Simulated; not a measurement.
Timings for AlSiAsH: r²SCAN, CCSD(T) and more

AlSiAsH (SMILES [AlH]1[Si]=[As]1) has 4 atoms, and is taken here as neutral and with spin multiplicity 2. A run at the CCSD(T)/def2-SVP level (73 basis functions) finished in 9.0 s, on 1 thread of an Intel Xeon 6975P-C (Granite Rapids).

Neighbour distances: Si–As 2.25 Å, Al–As 2.35 Å, Al–Si 2.41 Å, Al–H 1.58 Å. Single points, computed with an electronic-structure code. Settings: unrestricted. Hardware for each run: 1 thread of an Intel Xeon 6975P-C (Granite Rapids).

Method   Basis                       Energy (hartree)  Correlation energy (hartree)  Dipole (D)  Wall time  Notes
PBE0     def2-TZVPD (149 functions)  −2767.88356       –                             1.40        8.4 s      also forces
MP2      def2-TZVPP (146 functions)  −2766.04077       −0.41996                      –           13 s       19 frozen orbitals
CCSD(T)  def2-SVP (73 functions)     −2765.55359       −0.39811                      –           9.0 s      19 frozen orbitals

No ratio to PBE0/def2-TZVPD is drawn for MP2/def2-TZVPP or CCSD(T)/def2-SVP, since the runs differ in settings.

Another geometry was used too. Neighbour distances: Si–As 2.36 Å, Al–As 2.35 Å, Al–Si 2.41 Å, Al–H 1.63 Å. Single point, run with an electronic-structure code. Settings: def2-SVP (73 functions); unrestricted; no search from other starts. r²SCAN-D4 took 2.7 s on 1 thread of an Intel Xeon 6975P-C (Granite Rapids). Result: energy −2767.87147 hartree.

The CCSD(T)/def2-SVP run was launched with:
    dft run input.yaml --threads 1 --pin off --max-ram 2610MiB --events-out events.jsonl --progress --plain --runs-dir runs

Times are wall-clock times, each measured once on a host shared with other jobs, which makes it rough. The program was a development build of December 2026, and later builds may differ in speed. Unless noted, its times include a search for a lower state from other starts. Results belong to these settings; their convergence is not shown here.
